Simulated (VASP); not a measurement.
# The cost of calculations on Mg15S16

The system is a supercell of composition Mg15S16 with a charge of −1 per cell. A run at the r²SCAN level (31 atoms, 3×3×3 k mesh) took 4.6 min in VASP, on one NVIDIA H100 GPU and 4 MPI ranks on an AMD EPYC 7R13 (Zen 3).

Cell: 31 atoms, edges of 8.940 Å, angles of 109.5°, 17.74 Å³ per atom. Single point with forces, stress, populations and fields on a grid, run with VASP 6.6.1. Settings: plane waves to 580 eV with PAW (Mg, S); a 3×3×3 k mesh; spin-polarised. r²SCAN took 4.6 min on one NVIDIA H100 GPU and 4 MPI ranks on an AMD EPYC 7R13 (Zen 3). Result: no gap, largest force 0.626 eV/Å.

The forces show that the atoms are well away from equilibrium. The time of r²SCAN includes a first step with PBE, which took 2.2 min. A busy host probably lengthened the run of r²SCAN.

Another structure of this composition: 31 atoms, edges of 9.058 Å, angles of 109.5°, 18.46 Å³ per atom. Single point with forces, stress, populations and field gradients, computed with VASP 6.6.1. Settings: plane waves to 520 eV with PAW (Mg, S); a 1×1×1 shifted k mesh; spin-polarised; total moment held. PBE took 9.6 min with 1 MPI rank on an Intel Xeon Platinum 8488C (Sapphire Rapids). Result: largest force 0.105 eV/Å, net moment 1.00 μB.

Each step of the r²SCAN run was launched with `mpirun -np 4 vasp_std > vasp.out`.

Each time is the wall time of a single run on a shared host, where other jobs can slow it. Other jobs may have used the GPU too. The 1×1×1 mesh is coarse, and a denser one would cost more. Results belong to these settings; their convergence is not shown here.
